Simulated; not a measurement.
# CHClFSi at 2 levels of theory: results, times and hardware

CHClFSi (SMILES FC(=[SiH])Cl) has 5 atoms, and is taken here as neutral and with spin multiplicity 2. A geometry optimisation at the PBE0/def2-SVP level (69 basis functions) took 20 s, on 2 threads of an Intel Xeon Platinum 8488C (Sapphire Rapids). Every run below took under a minute.

Neighbour distances at the start: C–Cl 1.73 Å, Si–C 1.84 Å, C–F 1.36 Å, Si–H 1.48 Å. Geometry optimisations, computed with an electronic-structure code. Settings: unrestricted.

| Method | Basis | Energy (hartree) | Dipole (D) | Wall time | Hardware |
| --- | --- | --- | --- | --- | --- |
| r²SCAN-D4 | STO-3G (29 functions) | −877.78065 | 1.92 | 38 s | 1 thread, Arm Neoverse V1 |
| PBE0 | def2-SVP (69 functions) | −887.37417 | 0.43 | 20 s | 2 threads, Intel Xeon Platinum 8488C (Sapphire Rapids) |

No cost ratio is given, since the runs differ in hardware and settings.

The PBE0/def2-SVP run was launched with `dft run input.yaml --threads 2 --pin off --max-ram 3072MiB --backend cpu --events-out ev --progress --plain --runs-dir out`.

Times are wall-clock times, each measured once on a shared host, where other jobs can slow it. The program was a development build of December 2026, and later builds may differ in speed. Unless noted, its times include a search for a lower state from other starts. Results belong to these settings; their convergence is not shown here.
